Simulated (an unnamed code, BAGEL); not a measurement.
# CH3Cu: results and run times by method

CH3Cu has 5 atoms, and is taken here with a charge of −1 and with spin multiplicity 2. A run at the PBE0/def2-TZVPD level (112 basis functions) needed 7.9 s in the unnamed code, on 1 thread of an Intel Xeon at 2.5 GHz (Skylake/Cascade Lake). Every run below took under ten seconds.

Neighbour distances: Cu–C 1.90 Å, C–H 1.10 Å. Single point, run with the unnamed code. Settings: def2-TZVPD (112 functions); unrestricted; no search from other starts. PBE0 took 7.9 s on 1 thread of an Intel Xeon at 2.5 GHz (Skylake/Cascade Lake). Result: energy −1680.13446 hartree.

Another geometry was used too. Neighbour distances: Cu–C 1.90 Å, C–H 1.09 Å. Single point, run with BAGEL 1.2.2. Settings: def2-SVPD (78 functions); restricted open-shell; density fitting with qzvpp-jkfit. HF took 1.6 s on 1 thread of an Arm Neoverse V2. Result: energy −1678.24158 hartree.

The PBE0/def2-TZVPD run was launched with `dft run input.yaml --threads 1 --pin off --max-ram 2610MiB --events-out events.jsonl --progress --plain --runs-dir runs`.

Each time is the wall time of a single run on a host shared with other jobs, which makes it rough. The times of the unnamed code are those of a development build of December 2026. The results hold for the settings shown, and need not be converged.
